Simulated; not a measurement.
# What PBE and r²SCAN cost for Li3TaCd2N

The system is a crystal of composition Li3TaCd2N. A run at the r²SCAN level (7 atoms, 10×10×4 k mesh) needed 17 s, on 1 thread of an Intel Xeon 6975P-C (Granite Rapids).

Cell: 7 atoms, space group P4/mmm, edges of 3.042, 3.042 and 11.414 Å, angles of 90°, 15.09 Å³ per atom. Single points with forces and stress, computed with an electronic-structure code. Settings: no spin polarisation. Each one ran with 1 thread of an Intel Xeon 6975P-C (Granite Rapids).

| Method | Basis | k mesh | Gap (eV) | Pressure (GPa) | Largest force (eV/Å) | Wall time |
| --- | --- | --- | --- | --- | --- | --- |
| PBE | PAW, 420 eV | 8×8×2 | none | 0.1 | 0.016 | 4.1 s |
| r²SCAN | PAW, 500 eV | 10×10×4 | none | −1.6 | 0.015 | 17 s |

No cost ratio is given, since the runs differ in settings.

The r²SCAN run was launched with `dft run input.yaml --threads 1 --pin off --max-ram 2560MiB --backend cpu --events-out ev --progress --plain --runs-dir out`.

Each time is the wall time of a single run on a host shared with other jobs, which makes it rough. The times of the program are those of a development build of December 2026. The results hold for the settings shown, and need not be converged.
